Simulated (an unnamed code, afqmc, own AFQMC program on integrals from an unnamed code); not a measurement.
# Timings for Al2: PBE, full CI and more

Al2 has 2 atoms, and is taken here as neutral and with spin multiplicity 3, which need not be its ground state. A run at the full CI/cc-pVTZ level (68 basis functions) took 79 s in the unnamed code, on one NVIDIA H100 GPU and 2 threads of an AMD EPYC 7R13 (Zen 3).

Neighbour distances: Al–Al 2.48 Å. The geometry need not be a minimum. Single points, run with the unnamed code.

| Method | Basis | Energy (hartree) | Correlation energy (hartree) | Wall time | Hardware | Notes |
| --- | --- | --- | --- | --- | --- | --- |
| LDA | cc-pVTZ (68 functions) | −482.68653 | – | 0.96 s | 1 thread, AMD EPYC 9R14 (Zen 4) | unrestricted |
| PBE | cc-pVTZ (68 functions) | −484.52013 | – | 2.3 s | 1 thread, AMD EPYC 9R14 (Zen 4) | unrestricted |
| r²SCAN | cc-pVTZ (68 functions) | −484.72979 | – | 8.5 s | 1 thread, AMD EPYC 9R14 (Zen 4) | unrestricted |
| HF | cc-pVTZ (68 functions) | −483.77980 | – | 4.2 s | 1 thread, AMD EPYC 9R14 (Zen 4) | unrestricted |
| B3LYP | cc-pVTZ (68 functions) | −484.82412 | – | 5.0 s | 1 thread, AMD EPYC 9R14 (Zen 4) | unrestricted |
| PBE0 | cc-pVTZ (68 functions) | −484.55909 | – | 3.5 s | 1 thread, AMD EPYC 9R14 (Zen 4) | unrestricted |
| ωB97M-V | cc-pVTZ (68 functions) | −484.75090 | – | 10 s | 1 thread, AMD EPYC 9R14 (Zen 4) | unrestricted |
| B2PLYP | cc-pVTZ (68 functions) | −484.54723 | – | 4.8 s | 1 thread, AMD EPYC 9R14 (Zen 4) | 10 frozen orbitals; unrestricted |
| MP2 | 6-31++G** (46 functions) | −483.81193 | −0.07726 | 1.5 s | 1 thread, AMD EPYC 9R14 (Zen 4) | 10 frozen orbitals; unrestricted |
| RPA@PBE | cc-pVTZ (68 functions) | −483.99409 | −0.23607 | 4.2 s | 1 thread, AMD EPYC 9R14 (Zen 4) | 10 frozen orbitals; unrestricted |
| MRCISD+Q(2,6) | def2-SVP (36 functions) | −483.71240 | – | 2.8 s | 1 thread, Arm Neoverse V2 | frozen core; restricted open-shell |
| CCSD | def2-mTZVP (44 functions) | −483.85624 | −0.09516 | 8.0 s | 1 thread, Arm Neoverse N1 | 10 frozen orbitals; unrestricted |
| full CI | cc-pVTZ (68 functions) | −483.91341 | – | 79 s | 1 × NVIDIA H100 + 2 threads, AMD EPYC 7R13 (Zen 3) | 10 frozen orbitals; restricted open-shell |

No ratio to PBE/cc-pVTZ is drawn for the higher levels, because of different hardware or settings or searches for a lower state.

Another geometry was used too. Neighbour distances: Al–Al 2.72 Å. The geometry need not be a minimum. Single points, computed with the unnamed code.

| Method | Basis | Energy (hartree) | Correlation energy (hartree) | Wall time | Hardware | Notes |
| --- | --- | --- | --- | --- | --- | --- |
| PBE | cc-pVDZ (36 functions) | −484.50454 | – | 4.2 s | 1 thread, Arm Neoverse N1 | unrestricted |
| MRCISD+Q(4,4) | cc-pVTZ (68 functions) | −483.91427 | – | 7.5 s | 1 × NVIDIA H100 + 2 threads, AMD EPYC 7R13 (Zen 3) | frozen core; restricted open-shell |
| CCSDT(Q) | cc-pVDZ (36 functions) | −483.88874 | −0.11431 | 10 s | 1 thread, Arm Neoverse N1 | 10 frozen orbitals; unrestricted |
| CCSDT(Q) | cc-pVTZ (68 functions) | −483.91469 | −0.12742 | 9.0 s | 1 × NVIDIA H100 + 2 threads, AMD EPYC 7R13 (Zen 3) | 10 frozen orbitals; unrestricted |

No ratio to PBE/cc-pVDZ is drawn for MRCISD+Q(4,4)/cc-pVTZ, CCSDT(Q)/cc-pVDZ or CCSDT(Q)/cc-pVTZ, because of different hardware or settings or searches for a lower state.

Neighbour distances at the start: Al–Al 2.48 Å. Geometry optimisations, computed with the unnamed code. Settings: unrestricted.

| Method | Basis | Energy (hartree) | Correlation energy (hartree) | Wall time | Hardware | Notes |
| --- | --- | --- | --- | --- | --- | --- |
| PBE-D4 | def2-TZVPP (84 functions) | −484.51945 | – | 6.0 s | 2 threads, Arm Neoverse V2 |  |
| r²SCAN-D4 | def2-TZVPP (84 functions) | −484.72359 | – | 19 s | 2 threads, Arm Neoverse V2 |  |
| B3LYP-D4 | def2-TZVPP (84 functions) | −484.82909 | – | 19 s | 2 threads, Arm Neoverse V2 |  |
| B2PLYP | def2-TZVPP (84 functions) | −484.54548 | – | 25 s | 2 threads, Arm Neoverse V2 | 10 frozen orbitals |
| MP2 | def2-TZVPP (84 functions) | −483.86921 | −0.09104 | 27 s | 1 thread, Arm Neoverse V1 | 10 frozen orbitals |
| CCSD(T) | cc-pV(T+d)Z | −483.91304 | −0.12542 | 40 s | 2 threads, Intel Xeon Platinum 8488C (Sapphire Rapids) | 10 frozen orbitals |

No ratio to PBE-D4/def2-TZVPP is drawn for the higher levels, because of different hardware or settings or possibly different numbers of steps.

Neighbour distances: Al–Al 2.48 Å. The geometry need not be a minimum. Single point, run with afqmc (an in-house AFQMC program). Settings: cc-pVDZ (36 functions); unrestricted; 6 correlated electrons; integrals made beforehand; AFQMC/HF (phaseless, with the HF trial state; statistical error 0.70 millihartree) on one NVIDIA H100 GPU and 2 threads of an AMD EPYC 7R13 (Zen 3). Result: energy −483.87992 hartree.

The full CI/cc-pVTZ run was launched with `dft run in.yaml --threads 2 --pin off --events-out ev --progress --plain --max-ram 24576MiB --backend cuda --devices 0, --max-vram 18GiB`.

Times are wall-clock times, each measured once on a shared host, where other jobs can slow it. Other jobs may have used the GPU too. The unnamed code was a development build of December 2026, and later builds may differ in speed. Unless noted, its times include a search for a lower state from other starts. Results belong to these settings; their convergence is not shown here.
